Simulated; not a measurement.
# What LC-ωPBE and r²SCAN50 cost for SiPNH4O

SiPNH4O (SMILES O[SiH]1NP1) has 8 atoms, and is taken here as neutral and with spin multiplicity 3, which need not be its ground state. A run at the r²SCAN50-D3(BJ)-ATM/aug-cc-pVTZ level (284 basis functions) finished in 2.9 min, on 2 threads of an Arm Neoverse V1. Every run below took under five minutes.

Neighbour distances include: Si–P 2.19 Å, Si–O 1.63 Å, P–N 1.79 Å, Si–N 1.69 Å. Single point, computed with an electronic-structure code. Settings: aug-cc-pVTZ (284 functions); unrestricted. r²SCAN50-D3(BJ)-ATM took 2.9 min on 2 threads of an Arm Neoverse V1. Result: energy −763.03537 hartree.

Another geometry was used too. Neighbour distances include: Si–P 2.18 Å, Si–O 1.68 Å, P–N 1.77 Å, Si–N 1.62 Å. The geometry need not be a minimum. Single point, run with an electronic-structure code. Settings: 6-31G (52 functions); unrestricted. LC-ωPBE took 2.9 s on 2 threads of an Arm Neoverse V1. Result: energy −762.59680 hartree.

The r²SCAN50-D3(BJ)-ATM/aug-cc-pVTZ run was launched with `dft run in.yaml --threads 2 --pin off --events-out ev --progress --plain --max-ram 4352MiB`.

Each time is the wall time of a single run on a host shared with other jobs, which makes it rough. The times of the program are those of a development build of December 2026. Unless noted, its times include a search for a lower state from other starts. Results belong to these settings; their convergence is not shown here.
